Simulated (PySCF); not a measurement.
# C2H5NO3Si at 5 levels of theory: results, times and hardware

C2H5NO3Si (SMILES CO[Si](O)(O)C#N) has 12 atoms, and is taken here as neutral and with spin multiplicity 1. An NMR calculation at the PBE0/pcSseg-1 level (151 basis functions) needed 14 s in PySCF, on 1 thread of an Arm Neoverse V1. Every run below took under a minute.

Neighbour distances include: Si–O 1.63 to 1.64 Å, Si–C 1.86 Å, C–O 1.41 Å, C–N 1.16 Å. NMR calculations, computed with PySCF 2.14.0 (with in-house routines). Settings: pcSseg-1 (151 functions); density fitting. Hardware for each run: 1 thread of an Arm Neoverse V1.

| Method | Mean C shielding (ppm) | Mean H shielding (ppm) | HOMO–LUMO gap (eV) | Wall time |
| --- | --- | --- | --- | --- |
| BP86 | 93.7 | 28.09 | 6.12 | 22 s |
| PBE | 94.0 | 28.03 | 6.08 | 22 s |
| CAM-B3LYP | 93.5 | 28.15 | 11.31 | 20 s |
| PBE0 | 96.3 | 28.12 | 8.70 | 14 s |
| ωB97X-D | 95.9 | 28.25 | 12.46 | 19 s |

On like hardware and at like settings, PBE0 took about 0.66 times as long as PBE. A ratio under one can come from fewer iterations or a quieter host.

Times are wall-clock times, each measured once on a shared host, where other jobs can slow it. The results hold for the settings shown, and need not be converged.
